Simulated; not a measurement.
What r²SCAN and CCSD(T) cost for Si3H7SCl

Si3H7SCl (SMILES S[SiH2][SiH2][SiH2]Cl) has 12 atoms, and is taken here as neutral and with spin multiplicity 1. A run at the CCSD(T)/def2-SVP level (125 basis functions) finished in 8.7 s, on 2 threads of an Intel Xeon 6975P-C (Granite Rapids). Every run below took under a minute.

Neighbour distances include: Si–Cl 2.08 Å, Si–S 2.17 Å, Si–Si 2.34 to 2.35 Å, S–H 1.35 Å. Single points, computed with an electronic-structure code. Each one ran with 2 threads of an Intel Xeon 6975P-C (Granite Rapids).

Method   Basis                       Energy (hartree)  Correlation energy (hartree)  Wall time  Notes
MP2      def2-TZVPP (308 functions)  −1728.77831       −0.73927                      11 s       25 frozen orbitals
CCSD(T)  def2-SVP (125 functions)    −1728.09286       −0.66154                      8.7 s      25 frozen orbitals

No ratio is drawn from the two times, since the runs differ in settings.

Another geometry was used too. Neighbour distances include: Si–Cl 2.03 Å, Si–S 2.16 Å, Si–Si 2.32 to 2.33 Å, S–H 1.32 Å. Single point, run with an electronic-structure code. Settings: def2-SVP (125 functions); no search from other starts. r²SCAN-D4 took 1.7 s on 2 threads of an Intel Xeon 6975P-C (Granite Rapids). Result: energy −1730.46591 hartree, HOMO–LUMO gap 4.76 eV.

The CCSD(T)/def2-SVP run was launched with:
    dft run input.yaml --threads 2 --pin off --max-ram 5220MiB --events-out events.jsonl --progress --plain --runs-dir runs

Times are wall-clock times, each measured once on a shared host, where other jobs can slow it. The times of the program are those of a development build of December 2026. Unless noted, its times include a search for a lower state from other starts. Results belong to these settings; their convergence is not shown here.
